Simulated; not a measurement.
Timings for C2H8GeSi: PBE, CCSD(T) and more

C2H8GeSi (SMILES C[SiH]1[CH2][GeH2]1) has 12 atoms, and is taken here as neutral and with spin multiplicity 1. A run at the CCSD(T)/def2-TZVPP level (264 basis functions) finished in 3.1 min, on 4 threads of an Arm Neoverse V1. Every run below took under five minutes.

Neighbour distances include: Ge–Si 2.30 Å, Ge–C 2.02 Å, Si–C 1.87 Å, Ge–H 1.53 Å. Single points, run with an electronic-structure code. Hardware for each run: 4 threads of an Arm Neoverse V1.

Method     Basis                       Energy (hartree)  Correlation energy (hartree)  HOMO–LUMO gap (eV)  Dipole (D)  Wall time  Notes
PBE-D4     def2-TZVPP (264 functions)  −2446.95832       –                             4.62                1.16        2.8 s      also forces
r²SCAN-D4  def2-TZVPP (264 functions)  −2447.45101       –                             5.10                1.22        5.5 s      also forces
PBE0-D4    def2-TZVPP (264 functions)  −2447.05781       –                             6.44                –           3.6 s
ωB97M-V    def2-TZVPP (264 functions)  −2447.33723       –                             10.17               1.17        14 s       also forces
ωB97X-V    def2-TZVPP (264 functions)  −2447.27495       –                             10.61               –           9.5 s
B2PLYP     def2-TZVPP (264 functions)  −2446.96017       –                             –                   –           6.5 s      16 frozen orbitals
MP2        def2-QZVPP (513 functions)  −2445.78152       −1.03057                      –                   –           28 s       16 frozen orbitals
CCSD(T)    def2-TZVPP (264 functions)  −2445.50855       −0.81197                      –                   –           3.1 min    16 frozen orbitals

On like hardware and at like settings, r²SCAN-D4/def2-TZVPP took about 2.0 times as long as PBE-D4/def2-TZVPP, and ωB97M-V/def2-TZVPP about 4.8 times. No ratio to PBE-D4/def2-TZVPP is drawn for the other higher levels, since the runs differ in settings.

The CCSD(T)/def2-TZVPP run was launched with:
    dft run in.yaml --threads 4 --pin off --events-out ev --progress --plain --max-ram 10444MiB

Each time is the wall time of a single run on a host shared with other jobs, which makes it rough. The program was a development build of December 2026, and later builds may differ in speed. Unless noted, its times include a search for a lower state from other starts. The results hold for the settings shown, and need not be converged.
